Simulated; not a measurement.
# How long does PBE0 take for C3H4Cl2F2?

C3H4Cl2F2 (SMILES FC(F)(CCl)CCl) has 11 atoms, and is taken here as neutral and with spin multiplicity 3, which need not be its ground state. A run at the PBE0/def2-SVPD level (192 basis functions) took 54 s, on 2 threads of an Arm Neoverse V1.

Neighbour distances: C–Cl 1.79 Å, C–F 1.36 Å, C–C 1.52 Å, C–H 1.10 Å. Single point, run with an electronic-structure code. Settings: def2-SVPD (192 functions); unrestricted. PBE0 took 54 s on 2 threads of an Arm Neoverse V1. Result: energy −1235.45485 hartree.

Another geometry was used too. Neighbour distances: C–Cl 1.77 Å, C–F 1.36 Å, C–C 1.53 Å, C–H 1.09 Å. Single point, run with an electronic-structure code. Settings: def2-SVP (126 functions); unrestricted; no search from other starts. r²SCAN-D4 took 12 s on 2 threads of an Arm Neoverse V1. Result: energy −1235.82325 hartree.

The PBE0/def2-SVPD run was launched with `dft run input.yaml --threads 2 --pin off --max-ram 4350MiB --events-out events.jsonl --progress --plain --runs-dir runs`.

Times are wall-clock times, each measured once on a shared host, where other jobs can slow it. The program was a development build of December 2026, and later builds may differ in speed. Unless noted, its times include a search for a lower state from other starts. The results hold for the settings shown, and need not be converged.
